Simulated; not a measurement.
# C3H6O2Si at 8 levels of theory: results, times and hardware

C3H6O2Si (SMILES COC#CO[SiH3]) has 12 atoms, and is taken here as neutral and with spin multiplicity 1. A run at the CCSD(T)/def2-TZVPP level (281 basis functions) needed 4.7 min, on 4 threads of an Arm Neoverse V2. Every run below took under five minutes.

Neighbour distances include: Si–O 1.67 Å, C–O 1.31 to 1.43 Å, C–C 1.20 Å, Si–H 1.48 Å. Single points, computed with an electronic-structure code. Each run used 4 threads of an Arm Neoverse V2.

| Method | Basis | Energy (hartree) | Correlation energy (hartree) | HOMO–LUMO gap (eV) | Dipole (D) | Wall time | Notes |
| --- | --- | --- | --- | --- | --- | --- | --- |
| PBE-D4 | def2-TZVPP (281 functions) | −557.43670 | – | 3.96 | 0.49 | 2.5 s | also forces |
| r²SCAN-D4 | def2-TZVPP (281 functions) | −557.72070 | – | 4.60 | 0.52 | 4.8 s | also forces |
| B3LYP-D4 | def2-TZVPP (281 functions) | −557.93661 | – | 5.69 | 0.49 | 4.8 s | also forces |
| PBE0-D4 | def2-TZVPP (281 functions) | −557.47175 | – | 6.13 | – | 3.0 s |  |
| ωB97X-V | def2-TZVPP (281 functions) | −557.76104 | – | 10.49 | – | 8.0 s |  |
| B2PLYP | def2-TZVPP (281 functions) | −557.57422 | – | – | – | 6.0 s | 10 frozen orbitals |
| MP2 | def2-QZVPP (535 functions) | −556.94821 | −1.13360 | – | – | 26 s | 10 frozen orbitals |
| CCSD(T) | def2-TZVPP (281 functions) | −556.93161 | −1.13847 | – | – | 4.7 min | 10 frozen orbitals |

With matching settings and hardware, r²SCAN-D4/def2-TZVPP took about 1.9 times as long as PBE-D4/def2-TZVPP, and B3LYP-D4/def2-TZVPP about 1.9 times. No ratio to PBE-D4/def2-TZVPP is drawn for the other higher levels, since the runs differ in settings.

The CCSD(T)/def2-TZVPP run was launched with `dft run in.yaml --threads 4 --pin off --events-out ev --progress --plain --max-ram 10444MiB`.

Times are wall-clock times, each measured once on a host shared with other jobs, which makes it rough. The times of the program are those of a development build of December 2026. Unless noted, its times include a search for a lower state from other starts. Results belong to these settings; their convergence is not shown here.
